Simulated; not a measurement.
# C5H3NS2 at 3 levels of theory: results, times and hardware

C5H3NS2 (SMILES N#Cc1ccsc1S) has 11 atoms, and is taken here as neutral and with spin multiplicity 1. A run at the CCSD(T)/def2-SVP level (135 basis functions) took 49 s, on 2 threads of an Arm Neoverse V1. Every run below took under a minute.

Neighbour distances include: C–S 1.73 to 1.76 Å, C–N 1.16 Å, C–C 1.36 to 1.44 Å, S–H 1.35 Å. Single points, computed with an electronic-structure code. Each run used 2 threads of an Arm Neoverse V1.
- MP2 (def2-TZVPP, 312 functions; 16 frozen orbitals): 21 s; energy −1041.98823 hartree, correlation energy −1.31202 hartree
- CCSD(T) (def2-SVP, 135 functions; 16 frozen orbitals): 49 s; energy −1041.26831 hartree, correlation energy −1.14932 hartree

No cost ratio is given, since the runs differ in settings.

Another geometry was used too. Neighbour distances include: C–S 1.73 to 1.75 Å, C–N 1.15 Å, C–C 1.35 to 1.42 Å, S–H 1.33 Å. Single point, run with an electronic-structure code. Settings: def2-SVP (135 functions); no search from other starts. r²SCAN-D4 took 4.5 s on 2 threads of an Arm Neoverse V1. Result: energy −1042.81690 hartree, HOMO–LUMO gap 3.81 eV.

The CCSD(T)/def2-SVP run was launched with `dft run input.yaml --threads 2 --pin off --max-ram 5220MiB --events-out events.jsonl --progress --plain --runs-dir runs`.

Times are wall-clock times, each measured once on a shared host, where other jobs can slow it. The times of the program are those of a development build of December 2026. Unless noted, its times include a search for a lower state from other starts. Results belong to these settings; their convergence is not shown here.
